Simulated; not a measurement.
What PBE and CCSD(T) cost for CH6BIOSi

CH6BIOSi (SMILES OB([SiH3])CI) has 11 atoms, and is taken here as neutral and with spin multiplicity 1. A run at the CCSD(T)/def2-TZVPP level (269 basis functions) took 5.7 min, on 4 threads of an Arm Neoverse V1. Every run below took under ten minutes.

Neighbour distances include: C–I 2.16 Å, B–Si 2.04 Å, B–O 1.36 Å, B–C 1.57 Å. Single points, run with an electronic-structure code. Settings: core potential. Hardware for each run: 4 threads of an Arm Neoverse V1.

Method     Basis                       Energy (hartree)  Correlation energy (hartree)  HOMO–LUMO gap (eV)  Dipole (D)  Wall time  Notes
PBE-D4     def2-TZVPP (269 functions)  −728.76634        –                             3.94                1.16        3.1 s      also forces
r²SCAN-D4  def2-TZVPP (269 functions)  −729.11311        –                             4.41                1.27        5.5 s      also forces
PBE0-D4    def2-TZVPP (269 functions)  −728.83393        –                             5.97                –           3.8 s
ωB97M-V    def2-TZVPP (269 functions)  −728.99803        –                             10.02               1.28        15 s       also forces
ωB97X-V    def2-TZVPP (269 functions)  −729.00178        –                             10.32               –           11 s
B2PLYP     def2-TZVPP (269 functions)  −728.69848        –                             –                   –           8.0 s      12 frozen orbitals
MP2        def2-QZVPP (503 functions)  −727.98587        −1.35551                      –                   –           28 s       12 frozen orbitals
CCSD(T)    def2-TZVPP (269 functions)  −727.80090        −1.18718                      –                   –           5.7 min    12 frozen orbitals

On like hardware and at like settings, r²SCAN-D4/def2-TZVPP took about 1.8 times as long as PBE-D4/def2-TZVPP, and ωB97M-V/def2-TZVPP about 4.7 times. No ratio to PBE-D4/def2-TZVPP is drawn for the other higher levels, since the runs differ in settings.

The CCSD(T)/def2-TZVPP run was launched with:
    dft run in.yaml --threads 4 --pin off --events-out ev --progress --plain --max-ram 10444MiB

Times are wall-clock times, each measured once on a shared host, where other jobs can slow it. The times of the program are those of a development build of December 2026. Unless noted, its times include a search for a lower state from other starts. Results belong to these settings; their convergence is not shown here.
